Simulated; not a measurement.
# The cost of calculations on Ni4

Ni4 has 4 atoms, and is taken here with a charge of +1 and with spin multiplicity 2. A run at the RPA@PBE/def2-TZVP level (180 basis functions) finished in 22 s, on 4 threads of an Arm Neoverse N1, building on an earlier run. Every run below took under five minutes.

Neighbour distances: Ni–Ni 2.21 to 2.22 Å. Single points, computed with an electronic-structure code. Settings: unrestricted; no search from other starts. Each one ran with 4 threads of an Arm Neoverse N1.

| Method | Basis | Energy (hartree) | Correlation energy (hartree) | Wall time | Notes |
| --- | --- | --- | --- | --- | --- |
| LDA | def2-TZVP (180 functions) | −6022.59117 | – | 8.5 s | started from an earlier run |
| PBE-D4 | def2-TZVP (180 functions) | −6032.23485 | – | 15 s | started from an earlier run |
| r²SCAN-D4 | def2-TZVP (180 functions) | −6033.06796 | – | 76 s | started from an earlier run |
| HF | STO-3G (72 functions) | −5960.57831 | – | 17 s |  |
| PBE0-D4 | def2-TZVP (180 functions) | −6032.10395 | – | 4.5 min | started from an earlier run; also forces |
| MP2 | def2-TZVP (180 functions) | −6029.53206 | −2.58231 | 4.7 min | 20 frozen orbitals; started from an earlier run |
| RPA@PBE | def2-TZVP (180 functions) | −6030.02741 | −3.66320 | 22 s | 20 frozen orbitals; started from an earlier run |

No ratio to PBE-D4/def2-TZVP is drawn for the higher levels, because of different settings or a start from an earlier run. ⟨S²⟩ of the unrestricted determinant reaches 8.30, against 0.75 for a pure spin state.

The RPA@PBE/def2-TZVP run was launched with `dft run in.yaml --threads 4 --pin off --events-out ev --progress --plain --max-ram 8704MiB`.

Each time is the wall time of a single run on a host shared with other jobs, which makes it rough. The times of the program are those of a development build of December 2026. Results belong to these settings; their convergence is not shown here.
